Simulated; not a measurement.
# Timings for C2H4FI: HF and r²SCAN

C2H4FI (SMILES C=CF.I) has 8 atoms, and is taken here as neutral and with spin multiplicity 1. A run at the r²SCAN-D4/def2-SVP level (88 basis functions) needed 2.2 s, on 1 thread of an Intel Xeon Platinum 8259CL (Cascade Lake). Every run below took under ten seconds.

Neighbour distances: C–F 1.35 Å, C–C 1.31 Å, I–H 1.57 Å, C–H 1.07 to 1.08 Å. No bond of normal length joins C2H3F and HI, which come within 2.31 Å. Single points, run with an electronic-structure code. Hardware for each run: 1 thread of an Intel Xeon Platinum 8259CL (Cascade Lake).
- r²SCAN-D4 (def2-SVP, 88 functions; no search from other starts; core potential): 2.2 s; energy −476.00547 hartree
- HF (STO-3G, 46 functions): 0.62 s; energy −7025.78766 hartree

No cost ratio is given, since the runs differ in settings.

The r²SCAN-D4/def2-SVP run was launched with `dft run input.yaml --threads 1 --pin off --max-ram 2610MiB --events-out events.jsonl --progress --plain --runs-dir runs`.

Times are wall-clock times, each measured once on a host shared with other jobs, which makes it rough. The times of the program are those of a development build of December 2026. Unless noted, its times include a search for a lower state from other starts. Results belong to these settings; their convergence is not shown here.
